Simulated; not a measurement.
# Timings for AlAsH4S: BLYP, CCSD(T) and more

AlAsH4S has 7 atoms, and is taken here as neutral and with spin multiplicity 1. A run at the CCSD(T)/def2-TZVPP level (188 basis functions) finished in 1.8 min, on 2 threads of an Arm Neoverse N1.

Neighbour distances include: As–S 2.36 Å, Al–As 2.46 Å, Al–S 2.43 Å, As–H 1.52 Å. Single points, run with an electronic-structure code. Each one ran with 2 threads of an Arm Neoverse N1.

| Method | Basis | Energy (hartree) | Correlation energy (hartree) | HOMO–LUMO gap (eV) | Dipole (D) | Wall time | Notes |
| --- | --- | --- | --- | --- | --- | --- | --- |
| BLYP-D4 | def2-TZVPP (188 functions) | −2878.99877 | – | 3.07 | – | 4.4 s |  |
| revPBE-D4 | def2-TZVPP (188 functions) | −2878.65951 | – | 3.16 | – | 4.1 s |  |
| B97M-V | def2-TZVPP (188 functions) | −2878.37684 | – | 3.65 | – | 20 s |  |
| r²SCAN-D4 | def2-TZVPP (188 functions) | −2878.88185 | – | 3.50 | 1.52 | 12 s | also forces |
| HSE06-D4 | def2-TZVPP (188 functions) | −2878.41040 | – | 4.24 | – | 7.5 s |  |
| PBE0-D4 | def2-TZVPP (188 functions) | −2878.42271 | – | 5.00 | – | 6.5 s |  |
| r²SCANh-D4 | def2-TZVPP (188 functions) | −2878.87228 | – | 4.19 | – | 12 s |  |
| PBE-QIDH | def2-TZVPP (188 functions) | −2877.91884 | – | – | – | 12 s | 19 frozen orbitals |
| MP2 | def2-QZVPP (349 functions) | −2876.92243 | −0.84168 | – | – | 37 s | 19 frozen orbitals |
| RPA@PBE | def2-TZVPP (188 functions) | −2876.87761 | −0.91267 | – | – | 8.5 s | 19 frozen orbitals |
| CCSD(T) | def2-TZVPP (188 functions) | −2876.61648 | −0.59910 | – | – | 1.8 min | 19 frozen orbitals |

With matching settings and hardware, PBE-QIDH/def2-TZVPP took about 2.8 times as long as BLYP-D4/def2-TZVPP, RPA@PBE/def2-TZVPP about 2.0 times and CCSD(T)/def2-TZVPP about 25 times. No ratio to BLYP-D4/def2-TZVPP is drawn for r²SCAN-D4/def2-TZVPP or MP2/def2-QZVPP, since the runs differ in settings.

The CCSD(T)/def2-TZVPP run was launched with `dft run in.yaml --threads 2 --pin off --events-out ev --progress --plain --max-ram 4352MiB`.

Times are wall-clock times, each measured once on a shared host, where other jobs can slow it. The times of the program are those of a development build of December 2026. Unless noted, its times include a search for a lower state from other starts. Results belong to these settings; their convergence is not shown here.
